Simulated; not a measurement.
# What PBE and CCSDT(Q) cost for GaPHO

GaPHO has 4 atoms, and is taken here as neutral and with spin multiplicity 4, which need not be its ground state. A run at the CCSDT(Q)/cc-pVDZ level (64 basis functions) needed 2.0 min, on 1 thread of an Arm Neoverse V1. Every run below took under five minutes.

Neighbour distances: Ga–P 2.20 Å, Ga–O 1.96 Å, P–O 1.63 Å, Ga–H 1.55 Å. Single points, computed with an electronic-structure code. Each run used 1 thread of an Arm Neoverse V1.

| Method | Basis | Energy (hartree) | Correlation energy (hartree) | Dipole (D) | Wall time | Notes |
| --- | --- | --- | --- | --- | --- | --- |
| PBE | cc-pVDZ (64 functions) | −2341.34665 | – | – | 8.0 s | unrestricted |
| r²SCAN | cc-pVDZ (64 functions) | −2341.79876 | – | 1.10 | 20 s | unrestricted; also forces |
| HF | cc-pVDZ (64 functions) | −2339.28391 | – | – | 4.7 s | unrestricted |
| B3LYP | cc-pVDZ (64 functions) | −2341.93245 | – | – | 8.5 s | unrestricted |
| r²SCANh | cc-pVDZ (64 functions) | −2341.78005 | – | – | 21 s | unrestricted |
| ωB97X-V | cc-pVDZ (64 functions) | −2341.59732 | – | – | 24 s | unrestricted |
| B2PLYP | cc-pVDZ (64 functions) | −2341.25488 | – | – | 5.5 s | 20 frozen orbitals; unrestricted |
| MP2 | cc-pVDZ (64 functions) | −2339.62900 | −0.34509 | – | 12 s | 15 frozen orbitals; unrestricted; also forces |
| RPA@PBE | cc-pVDZ (64 functions) | −2339.78582 | −0.55341 | – | 15 s | 20 frozen orbitals; unrestricted |
| FIC-NEVPT4(SD)(9,7) | STO-3G (33 functions) | −2312.39895 | – | – | 19 s | frozen core; restricted open-shell; density fitting |
| CCSD(T) | cc-pVDZ (64 functions) | −2339.64691 | −0.36300 | – | 40 s | 20 frozen orbitals; unrestricted; also forces |
| CCSDT(Q) | cc-pVDZ (64 functions) | −2339.64980 | −0.36587 | – | 2.0 min | 20 frozen orbitals; unrestricted |

No ratio to PBE/cc-pVDZ is drawn for the higher levels, because of different settings or searches for a lower state. CCSDT(Q)/cc-pVDZ lies 2.89 millihartree below CCSD(T)/cc-pVDZ.

The CCSDT(Q)/cc-pVDZ run was launched with `dft run in.yaml --threads 1 --pin off --events-out ev --progress --plain --max-ram 2393MiB`.

Each time is the wall time of a single run on a host shared with other jobs, which makes it rough. The program was a development build of December 2026, and later builds may differ in speed. Unless noted, its times include a search for a lower state from other starts. Results belong to these settings; their convergence is not shown here.
